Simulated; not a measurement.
# How long does HSE06 take for In16P15F?

The system is a supercell of composition In16P15F with a charge of +2 per cell. A run at the HSE06 level (32 atoms, 1×1×1 shifted k mesh) needed 7.6 s, on one NVIDIA H100 GPU and 2 threads of an AMD EPYC 7R13 (Zen 3), building on an earlier run.

Cell: 32 atoms, edges of 10.233 Å, angles of 109.5°, 25.78 Å³ per atom. Single points with forces, computed with an electronic-structure code. Settings: a 1×1×1 shifted k mesh; no spin polarisation. Each run used one NVIDIA H100 GPU and 2 threads of an AMD EPYC 7R13 (Zen 3).

| Method | Basis | Gap (eV) | Largest force (eV/Å) | Wall time | Notes |
| --- | --- | --- | --- | --- | --- |
| PBE | PAW (an earlier set), 550 eV | 1.49 | 0.014 | 2.5 s |  |
| r²SCAN | PAW (an earlier set), 500 eV | 1.74 | 0.136 | 2.7 s |  |
| HSE06 | PAW (an earlier set), 420 eV | 2.24 | 0.150 | 7.6 s | started from an earlier run; also populations and analysis of states |

No ratio to PBE is drawn for r²SCAN or HSE06, since the runs differ in settings. At one k point in this cell, the results of HSE06 may be off.

Each time is the wall time of a single run on a shared host, where other jobs can slow it. Other jobs may have used the GPU too. The times of the program are those of a development build of December 2026. Gaps lie between the cell's highest filled and lowest empty level on the k mesh. The 1×1×1 mesh is coarse, and a denser one would cost more. The results hold for the settings shown, and need not be converged.
